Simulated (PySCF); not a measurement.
# The cost of calculations on C5H6N2OSi

C5H6N2OSi (SMILES C#C[SiH2]Nc1cnoc1) has 15 atoms, and is taken here as neutral and with spin multiplicity 1. An NMR calculation at the PBE0/pcSseg-1 level (190 basis functions) finished in 29 s in PySCF, on 1 thread of an Arm Neoverse V1.

Neighbour distances include: Si–N 1.73 Å, Si–C 1.85 Å, N–O 1.35 Å, C–O 1.35 Å. NMR calculations with field gradients, computed with PySCF 2.14.0 (with in-house routines). Settings: pcSseg-1 (190 functions); density fitting. Each run used 1 thread of an Arm Neoverse V1.

| Method | Mean C shielding (ppm) | Mean H shielding (ppm) | HOMO–LUMO gap (eV) | Wall time | Notes |
| --- | --- | --- | --- | --- | --- |
| PBE0 | 63.7 | 26.43 | 5.84 | 29 s |  |
| ωB97X | 63.7 | 26.39 | 10.30 | 44 s | continuum solvent, chloroform |

No cost ratio is given, since the runs differ in settings.

Times are wall-clock times, each measured once on a shared host, where other jobs can slow it. Results belong to these settings; their convergence is not shown here.
